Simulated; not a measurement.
# What LDA and CCSD(T) cost for C4H2

C4H2 has 6 atoms, and is taken here as neutral and with spin multiplicity 1. A run at the CCSD(T)/def2-TZVPP level (152 basis functions) needed 16 s, on 2 threads of an Arm Neoverse V1. Every run below took under a minute.

Neighbour distances: C–C 1.39 to 1.87 Å, C–H 1.08 Å. Single points, run with an electronic-structure code. Hardware for each run: 2 threads of an Arm Neoverse V1.

| Method | Basis | Energy (hartree) | Correlation energy (hartree) | HOMO–LUMO gap (eV) | Dipole (D) | Wall time | Notes |
| --- | --- | --- | --- | --- | --- | --- | --- |
| LDA | def2-TZVPP (152 functions) | −151.99800 | – | 3.16 | – | 0.80 s |  |
| BLYP-D4 | def2-TZVPP (152 functions) | −153.38135 | – | 3.32 | – | 1.3 s |  |
| B97M-V | def2-TZVPP (152 functions) | −153.44632 | – | 4.09 | – | 6.0 s |  |
| r²SCAN-D4 | def2-TZVPP (152 functions) | −153.33539 | – | 3.86 | 3.54 | 2.9 s | also forces |
| HSE06-D4 | def2-TZVPP (152 functions) | −153.23070 | – | 4.78 | – | 1.7 s |  |
| PBE0-D4 | def2-TZVPP (152 functions) | −153.23939 | – | 5.57 | – | 1.4 s |  |
| r²SCANh-D4 | def2-TZVPP (152 functions) | −153.32596 | – | 4.67 | – | 2.8 s |  |
| B2PLYP | def2-TZVPP (152 functions) | −153.28940 | – | – | – | 2.8 s | 4 frozen orbitals |
| MP2 | def2-QZVPP (288 functions) | −153.07100 | −0.62003 | – | – | 9.5 s | 4 frozen orbitals |
| RPA@PBE | def2-TZVPP (152 functions) | −153.35575 | −0.95728 | – | – | 2.5 s | 4 frozen orbitals |
| CCSD(T) | def2-TZVPP (152 functions) | −153.08401 | −0.63925 | – | – | 16 s | 4 frozen orbitals |

On like hardware and at like settings, B2PLYP/def2-TZVPP took about 2.1 times as long as BLYP-D4/def2-TZVPP, RPA@PBE/def2-TZVPP about 1.9 times and CCSD(T)/def2-TZVPP about 12 times. No ratio to BLYP-D4/def2-TZVPP is drawn for r²SCAN-D4/def2-TZVPP or MP2/def2-QZVPP, since the runs differ in settings.

The CCSD(T)/def2-TZVPP run was launched with `dft run in.yaml --threads 2 --pin off --events-out ev --progress --plain --max-ram 4352MiB`.

Times are wall-clock times, each measured once on a shared host, where other jobs can slow it. The times of the program are those of a development build of December 2026. Unless noted, its times include a search for a lower state from other starts. Results belong to these settings; their convergence is not shown here.
